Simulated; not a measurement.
# C3HN3Sn at 11 levels of theory: results, times and hardware

C3HN3Sn (SMILES N#[C][SnH]([C]#N)[C]#N) has 8 atoms, and is taken here as neutral and with spin multiplicity 1. A run at the CCSD(T)/def2-TZVPP level (250 basis functions) took 4.8 min, on 4 threads of an Arm Neoverse V2. Every run below took under five minutes.

Neighbour distances: Sn–C 2.09 Å, C–N 1.15 Å, Sn–H 1.68 Å. Single points, run with an electronic-structure code. Settings: core potential. Hardware for each run: 4 threads of an Arm Neoverse V2.

| Method | Basis | Energy (hartree) | Correlation energy (hartree) | HOMO–LUMO gap (eV) | Dipole (D) | Wall time | Notes |
| --- | --- | --- | --- | --- | --- | --- | --- |
| LDA | def2-TZVPP (250 functions) | −490.79239 | – | 6.15 | – | 1.2 s |  |
| BLYP-D4 | def2-TZVPP (250 functions) | −493.42337 | – | 6.28 | – | 2.2 s |  |
| B97M-V | def2-TZVPP (250 functions) | −493.49284 | – | 6.91 | – | 7.5 s |  |
| r²SCAN-D4 | def2-TZVPP (250 functions) | −493.43440 | – | 6.83 | 3.89 | 4.5 s | also forces |
| HSE06-D4 | def2-TZVPP (250 functions) | −493.17158 | – | 7.88 | – | 3.1 s |  |
| PBE0-D4 | def2-TZVPP (250 functions) | −493.18750 | – | 8.66 | – | 2.9 s |  |
| r²SCAN0-D4 | def2-TZVPP (250 functions) | −493.35703 | – | 8.97 | – | 4.7 s |  |
| B2PLYP | def2-TZVPP (250 functions) | −493.10764 | – | – | – | 6.0 s | 10 frozen orbitals |
| MP2 | def2-QZVPP (454 functions) | −492.55817 | −1.58703 | – | – | 20 s | 10 frozen orbitals |
| RPA@PBE | def2-TZVPP (250 functions) | −492.83511 | −1.95355 | – | – | 6.5 s | 10 frozen orbitals |
| CCSD(T) | def2-TZVPP (250 functions) | −492.33125 | −1.37207 | – | – | 4.8 min | 10 frozen orbitals |

At the same numerical settings on the same kind of machine, B2PLYP/def2-TZVPP took about 5.0 times as long as LDA/def2-TZVPP, RPA@PBE/def2-TZVPP about 5.4 times and CCSD(T)/def2-TZVPP about 240 times. No ratio to LDA/def2-TZVPP is drawn for r²SCAN-D4/def2-TZVPP or MP2/def2-QZVPP, since the runs differ in settings.

The CCSD(T)/def2-TZVPP run was launched with `dft run in.yaml --threads 4 --pin off --events-out ev --progress --plain --max-ram 10444MiB`.

Each time is the wall time of a single run on a host shared with other jobs, which makes it rough. The times of the program are those of a development build of December 2026. Unless noted, its times include a search for a lower state from other starts. Results belong to these settings; their convergence is not shown here.
